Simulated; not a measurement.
# Timings for C6H5NS: r²SCAN and PBE0

C6H5NS (SMILES C#CC#CCC(N)=S) has 13 atoms, and is taken here as neutral and with spin multiplicity 3, which need not be its ground state. A run at the PBE0/def2-SVPD level (207 basis functions) finished in 64 s, on 2 threads of an Intel Xeon at 2.7 GHz. Every run below took under five minutes.

Neighbour distances include: C–S 1.65 Å, C–N 1.34 Å, C–C 1.22 to 1.54 Å, N–H 1.01 to 1.02 Å. Single point, computed with an electronic-structure code. Settings: def2-SVPD (207 functions); unrestricted. PBE0 took 64 s on 2 threads of an Intel Xeon at 2.7 GHz. Result: energy −683.55314 hartree.

Another geometry was used too. Neighbour distances include: C–S 1.64 Å, C–N 1.34 Å, C–C 1.20 to 1.51 Å, N–H 1.01 Å. Single point, run with an electronic-structure code. Settings: def2-SVP (141 functions); unrestricted; no search from other starts. r²SCAN-D4 took 14 s on 2 threads of an Intel Xeon at 2.7 GHz. Result: energy −683.81503 hartree.

The PBE0/def2-SVPD run was launched with `dft run input.yaml --threads 2 --pin off --max-ram 5220MiB --events-out events.jsonl --progress --plain --runs-dir runs`.

Times are wall-clock times, each measured once on a host shared with other jobs, which makes it rough. The program was a development build of December 2026, and later builds may differ in speed. Unless noted, its times include a search for a lower state from other starts. Results belong to these settings; their convergence is not shown here.
